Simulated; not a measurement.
# Timings for WO4: PBE, PBE0 and more

WO4 has 5 atoms, and is taken here with a charge of −2 and with spin multiplicity 3, which need not be its ground state. A run at the PBE0-D4/def2-TZVPD level (203 basis functions) needed 36 s, on 4 threads of an Arm Neoverse V1. Every run below took under five minutes.

Neighbour distances: W–O 1.82 Å. Single points, run with an electronic-structure code. Settings: def2-TZVPD (203 functions); unrestricted; no search from other starts; core potential. Each one ran with 4 threads of an Arm Neoverse V1.
- PBE-D4 (started from an earlier run): 34 s; energy −367.96578 hartree
- r²SCAN-D4 (started from an earlier run): 73 s; energy −368.09394 hartree
- PBE0-D4: 36 s; energy −367.84327 hartree

No ratio to PBE-D4 is drawn for r²SCAN-D4 or PBE0-D4, because of different settings or a start from an earlier run. The highest filled level lies above zero in at least one run, where the extra charge is then held only by the finite basis.

The PBE0-D4 run was launched with `dft run in.yaml --threads 4 --pin off --events-out ev --progress --plain --max-ram 3916MiB`.

Times are wall-clock times, each measured once on a host shared with other jobs, which makes it rough. The times of the program are those of a development build of December 2026. Results belong to these settings; their convergence is not shown here.
